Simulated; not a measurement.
SrLaAlO4 at 6 levels of theory: results, times and hardware

The system is a crystal of composition SrLaAlO4. A run at the HSE06 level (7 atoms, 6×6×6 k mesh) took 2.5 min, on one NVIDIA H100 GPU and 2 threads of an AMD EPYC 7R13 (Zen 3). Every run below took under ten minutes.

Cell: 7 atoms, space group I4mm, edges of 6.798 Å, angles of 147.8°, 147.8° and 46.1°, 12.67 Å³ per atom. Single points with forces and stress, computed with an electronic-structure code. Settings: no spin polarisation.

Method  Basis        k mesh    Gap (eV)  Pressure (GPa)  Largest force (eV/Å)  Wall time  Hardware                                            Notes
PBE     PAW, 420 eV  10×10×10  3.10      3.2             0.186                 16 s       2 threads, AMD EPYC 7R13 (Zen 3)                    also bands on a path
r²SCAN  PAW, 500 eV  8×8×8     3.53      0.0             0.003                 21 s       2 threads, Arm Neoverse V2
HF      PAW, 420 eV  6×6×6     12.62     3.1             0.255                 6.7 min    1 × NVIDIA H100 + 2 threads, AMD EPYC 7R13 (Zen 3)  also bands on a path and fields on a grid
HSE06   PAW, 420 eV  6×6×6     4.59      −1.2            0.169                 2.5 min    1 × NVIDIA H100 + 2 threads, AMD EPYC 7R13 (Zen 3)  also bands on a path
PBE0    PAW, 420 eV  6×6×6     5.33      −1.1            0.157                 2.4 min    1 × NVIDIA H100 + 2 threads, AMD EPYC 7R13 (Zen 3)  also bands on a path

No ratio to PBE is drawn for r²SCAN, HSE06 or PBE0, since the runs differ in hardware and settings.

Starting cell: 7 atoms, space group I4mm, edges of 6.830 Å, angles of 147.7°, 147.7° and 46.3°, 12.93 Å³ per atom. Relaxations of cell and atoms, computed with an electronic-structure code. Settings: an 8×8×8 k mesh; no spin polarisation. Hardware for each run: 2 threads of an AMD EPYC 7R13 (Zen 3).

Method  Basis        Relaxed volume (Å³/atom)  Gap (eV)  Wall time
LDA     PAW, 420 eV  12.14                     2.94      66 s
r²SCAN  PAW, 500 eV  12.67                     3.53      1.7 min

No ratio is drawn from the two times, since the runs differ in settings.

The r²SCAN (relaxation) run was launched with:
    dft run input.yaml --threads 2 --pin off --max-ram 29491MiB --backend cpu --events-out ev --progress --plain --runs-dir out

Each time is the wall time of a single run on a shared host, where other jobs can slow it. Other jobs may have used the GPU too. The times of the program are those of a development build of December 2026. Gaps are read on the k mesh, which can miss the band edges. The results hold for the settings shown, and need not be converged.
